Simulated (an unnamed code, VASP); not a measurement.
# What r²SCAN cost for Na3TaSe4

The system is a crystal of composition Na3TaSe4. A relaxation of cell and atoms at the r²SCAN+rVV10 level (8 atoms, 4×4×4 k mesh) needed 46 min in VASP, with 1 MPI rank on an AMD EPYC (Zen 5).

Starting cell: 8 atoms, space group I-43m, edges of 6.387 Å, angles of 109.5°, 25.07 Å³ per atom. Relaxation of cell and atoms, run with VASP 6.6.1. Settings: plane waves to 550 eV with PAW (Na_pv, Se, Ta_pv); a 4×4×4 k mesh; no spin polarisation. r²SCAN+rVV10 took 46 min with 1 MPI rank on an AMD EPYC (Zen 5). Result: relaxed volume 25.29 Å³/atom, gap 1.90 eV.

The time of r²SCAN+rVV10 includes a first relaxation with PBE, which took 7.2 min.

Starting cell: 8 atoms, space group I-43m, edges of 6.338 Å, angles of 109.5°, 24.49 Å³ per atom. Relaxation of cell and atoms, computed with the unnamed code. Further output: fields on a grid. Settings: plane waves to 420 eV with PAW; a 4×4×4 k mesh; no spin polarisation; PBEsol. Result: relaxed volume 25.07 Å³/atom, gap 1.56 eV.

Each step of the r²SCAN+rVV10 run was launched with `mpirun -np 1 vasp_std > vasp.out`.

Times are wall-clock times, each measured once on a shared host, where other jobs can slow it. Gaps are read on the k mesh, which can miss the band edges. The results hold for the settings shown, and need not be converged.
